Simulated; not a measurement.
# How long does CCSD(T) take for CH5FNSi?

CH5FNSi (SMILES C[SiH]([NH-])F) has 9 atoms, and is taken here with a charge of −1 and with spin multiplicity 1. A run at the CCSD(T)/def2-SVPD level (127 basis functions) took 26 s, on 2 threads of an Arm Neoverse N1. Every run below took under a minute.

Neighbour distances include: Si–F 1.71 Å, Si–N 1.65 Å, Si–C 1.91 Å, Si–H 1.51 Å. Single points, computed with an electronic-structure code. Hardware for each run: 2 threads of an Arm Neoverse N1.
- PBE0 (def2-TZVPD, 202 functions; also forces): 8.4 s; energy −485.07327 hartree, HOMO–LUMO gap 4.76 eV
- MP2 (def2-TZVPPD, 247 functions; 8 frozen orbitals): 8.1 s; energy −484.57106 hartree, correlation energy −0.79376 hartree
- CCSD(T) (def2-SVPD, 127 functions; 8 frozen orbitals): 26 s; energy −484.15221 hartree, correlation energy −0.70887 hartree

No ratio to PBE0/def2-TZVPD is drawn for MP2/def2-TZVPPD or CCSD(T)/def2-SVPD, since the runs differ in settings.

Another geometry was used too. Neighbour distances include: Si–F 1.70 Å, Si–N 1.64 Å, Si–C 1.92 Å, Si–H 1.48 Å. Single point, run with an electronic-structure code. Settings: def2-SVPD (127 functions); no search from other starts. r²SCAN-D4 took 3.6 s on 2 threads of an Arm Neoverse N1. Result: energy −484.95492 hartree.

The CCSD(T)/def2-SVPD run was launched with `dft run input.yaml --threads 2 --pin off --max-ram 4350MiB --events-out events.jsonl --progress --plain --runs-dir runs`.

Each time is the wall time of a single run on a shared host, where other jobs can slow it. The program was a development build of December 2026, and later builds may differ in speed. Unless noted, its times include a search for a lower state from other starts. Results belong to these settings; their convergence is not shown here.
